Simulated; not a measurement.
# How long does CCSD(T) take for CHS2Sb?

CHS2Sb (SMILES [S]1[CH]2[S][Sb]12) has 5 atoms, and is taken here as neutral and with spin multiplicity 1. A run at the CCSD(T)/def2-TZVP level (161 basis functions) finished in 74 s, on 2 threads of an Intel Xeon at 2.5 GHz (Skylake/Cascade Lake). Every run below took under five minutes.

Neighbour distances: Sb–S 2.52 Å, C–Sb 2.15 Å, C–S 1.80 Å, C–H 1.10 Å. Single points, computed with an electronic-structure code. Settings: core potential. Hardware for each run: 2 threads of an Intel Xeon at 2.5 GHz (Skylake/Cascade Lake).
- PBE0 (def2-TZVPD, 194 functions; also forces): 20 s; energy −1075.06151 hartree, HOMO–LUMO gap 3.67 eV, dipole 2.73 D
- CCSD(T) (def2-TZVP, 161 functions; 15 frozen orbitals): 74 s; energy −1073.67994 hartree, correlation energy −0.90661 hartree

No cost ratio is given, since the runs differ in settings.

Another geometry was used too. Neighbour distances: Sb–S 2.49 Å, C–Sb 2.16 Å, C–S 1.77 Å, C–H 1.07 Å. Single point, computed with an electronic-structure code. Settings: def2-SVP (81 functions); no search from other starts; core potential. r²SCAN-D4 took 2.6 s on 2 threads of an Intel Xeon at 2.5 GHz (Skylake/Cascade Lake). Result: energy −1075.06128 hartree, HOMO–LUMO gap 2.22 eV.

The CCSD(T)/def2-TZVP run was launched with `dft run input.yaml --threads 2 --pin off --max-ram 4350MiB --events-out events.jsonl --progress --plain --runs-dir runs`.

Each time is the wall time of a single run on a host shared with other jobs, which makes it rough. The times of the program are those of a development build of December 2026. Unless noted, its times include a search for a lower state from other starts. Results belong to these settings; their convergence is not shown here.
